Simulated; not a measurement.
# How long does CCSD(T) take for CH7CuSi2?

CH7CuSi2 (SMILES C[SiH2][SiH+][CuH-]) has 11 atoms, and is taken here as neutral and with spin multiplicity 1. A run at the CCSD(T)/def2-SVP level (116 basis functions) needed 23 s, on 2 threads of an Arm Neoverse V1. Every run below took under a minute.

Neighbour distances include: Cu–Si 2.10 Å, Si–Si 2.36 Å, Si–C 1.89 Å, Cu–H 1.50 Å. Single points, run with an electronic-structure code. Each one ran with 2 threads of an Arm Neoverse V1.

| Method | Basis | Energy (hartree) | Correlation energy (hartree) | Wall time | Notes |
| --- | --- | --- | --- | --- | --- |
| MP2 | def2-TZVPP (277 functions) | −2260.02010 | −1.33839 | 11 s | 16 frozen orbitals |
| CCSD(T) | def2-SVP (116 functions) | −2259.01327 | −0.81291 | 23 s | 16 frozen orbitals |

No ratio is drawn from the two times, since the runs differ in settings.

Another geometry was used too. Neighbour distances include: Cu–Si 2.27 Å, Si–Si 2.37 Å, Si–C 1.90 Å, Cu–H 1.55 Å. Single point, run with an electronic-structure code. Settings: def2-SVP (116 functions); no search from other starts. r²SCAN-D4 took 3.6 s on 2 threads of an Arm Neoverse V1. Result: energy −2261.21593 hartree.

The CCSD(T)/def2-SVP run was launched with `dft run input.yaml --threads 2 --pin off --max-ram 4350MiB --events-out events.jsonl --progress --plain --runs-dir runs`.

Each time is the wall time of a single run on a host shared with other jobs, which makes it rough. The times of the program are those of a development build of December 2026. Unless noted, its times include a search for a lower state from other starts. The results hold for the settings shown, and need not be converged.
